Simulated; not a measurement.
How long does CCSD(T) take for SiH3SO?

SiH3SO has 6 atoms, and is taken here as neutral and with spin multiplicity 2. A run at the CCSD(T)/def2-TZVPP level (157 basis functions) finished in 79 s, on 2 threads of an Arm Neoverse V1.

Neighbour distances: Si–S 2.19 Å, Si–O 2.17 Å, S–H 1.35 Å, O–H 0.96 to 0.97 Å. Single points, run with an electronic-structure code. Settings: def2-TZVPP (157 functions); unrestricted. Each run used 2 threads of an Arm Neoverse V1.

Method     Energy (hartree)  Correlation energy (hartree)  Wall time  Notes
PBE-D4     −764.34796        –                             2.8 s
r²SCAN-D4  −764.64854        –                             7.5 s
B3LYP-D4   −764.78735        –                             4.2 s
PBE0-D4    −764.40306        –                             4.4 s
ωB97M-V    −764.67005        –                             15 s
CCSD(T)    −763.68918        −0.58393                      79 s       11 frozen orbitals

No ratio to PBE-D4 is drawn for the higher levels, because of different settings or searches for a lower state.

The CCSD(T) run was launched with:
    dft run in.yaml --threads 2 --pin off --events-out ev --progress --plain --max-ram 4352MiB

Times are wall-clock times, each measured once on a shared host, where other jobs can slow it. The program was a development build of December 2026, and later builds may differ in speed. Unless noted, its times include a search for a lower state from other starts. Results belong to these settings; their convergence is not shown here.
